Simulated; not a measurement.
# How long does PBE0 take for CH6FGaN?

CH6FGaN (SMILES [CH3][Ga]([NH3+])[F]) has 10 atoms, and is taken here with a charge of +1 and with spin multiplicity 3, which need not be its ground state. A run at the PBE0/def2-TZVPD level (222 basis functions) finished in 22 s, on 2 threads of an Intel Xeon 6975P-C (Granite Rapids). Every run below took under a minute.

Neighbour distances include: Ga–F 1.73 Å, Ga–N 2.06 Å, Ga–C 1.93 Å, N–H 1.03 Å. Single point, computed with an electronic-structure code. Settings: def2-TZVPD (222 functions); unrestricted. PBE0 took 22 s on 2 threads of an Intel Xeon 6975P-C (Granite Rapids). Result: energy −2120.38271 hartree.

Another geometry was used too. Neighbour distances include: Ga–F 1.74 Å, Ga–N 2.16 Å, Ga–C 2.04 Å, N–H 1.02 to 1.03 Å. Single point, run with an electronic-structure code. Settings: def2-SVP (104 functions); unrestricted; no search from other starts. r²SCAN-D4 took 2.0 s on 2 threads of an Intel Xeon 6975P-C (Granite Rapids). Result: energy −2120.28438 hartree.

The PBE0/def2-TZVPD run was launched with `dft run input.yaml --threads 2 --pin off --max-ram 4350MiB --events-out events.jsonl --progress --plain --runs-dir runs`.

Each time is the wall time of a single run on a shared host, where other jobs can slow it. The program was a development build of December 2026, and later builds may differ in speed. Unless noted, its times include a search for a lower state from other starts. The results hold for the settings shown, and need not be converged.
